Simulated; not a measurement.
# C3CoNO4: results and run times by method

C3CoNO4 has 9 atoms, and is taken here as neutral and with spin multiplicity 1. A run at the RPA@PBE/def2-TZVP level (293 basis functions) finished in 6.5 s, on 4 threads of an Intel Xeon 6975P-C (Granite Rapids), building on an earlier run. Every run below took under a minute.

Neighbour distances: Co–N 1.64 Å, Co–C 1.79 Å, N–O 1.15 Å, C–O 1.15 Å. Single points, computed with an electronic-structure code. Settings: no search from other starts; started from an earlier run. Each one ran with 4 threads of an Intel Xeon 6975P-C (Granite Rapids).

| Method | Basis | Energy (hartree) | Correlation energy (hartree) | HOMO–LUMO gap (eV) | Dipole (D) | Wall time | Notes |
| --- | --- | --- | --- | --- | --- | --- | --- |
| BLYP-D4 | def2-TZVP (293 functions) | −1853.09481 | – | 3.00 | – | 1.9 s |  |
| PBE-D4 | def2-TZVP (293 functions) | −1852.34052 | – | 3.03 | – | 1.9 s |  |
| r²SCAN-D4 | def2-TZVP (293 functions) | −1852.78492 | – | 3.27 | 0.61 | 3.6 s | also forces |
| HF | def2-TZVP (293 functions) | −1848.82382 | – | 10.88 | – | 15 s |  |
| B3LYP-D4 | 6-31G (99 functions) | −1852.43710 | – | 4.53 | – | 1.1 s |  |
| HSE06-D4 | def2-TZVP (293 functions) | −1852.18997 | – | 4.37 | – | 3.9 s |  |
| PBE0-D4 | def2-TZVP (293 functions) | −1852.21595 | – | 5.14 | – | 3.8 s |  |
| MP2 | def2-TZVP (293 functions) | −1851.27531 | −2.45147 | – | – | 34 s | 13 frozen orbitals |
| RPA@PBE | def2-TZVP (293 functions) | −1852.04449 | −3.42170 | – | – | 6.5 s | 13 frozen orbitals |

No ratio to PBE-D4/def2-TZVP is drawn for the higher levels, because of different settings or a start from an earlier run.

The RPA@PBE/def2-TZVP run was launched with `dft run in.yaml --threads 4 --pin off --events-out ev --progress --plain --max-ram 8704MiB`.

Times are wall-clock times, each measured once on a host shared with other jobs, which makes it rough. The times of the program are those of a development build of December 2026. Results belong to these settings; their convergence is not shown here.
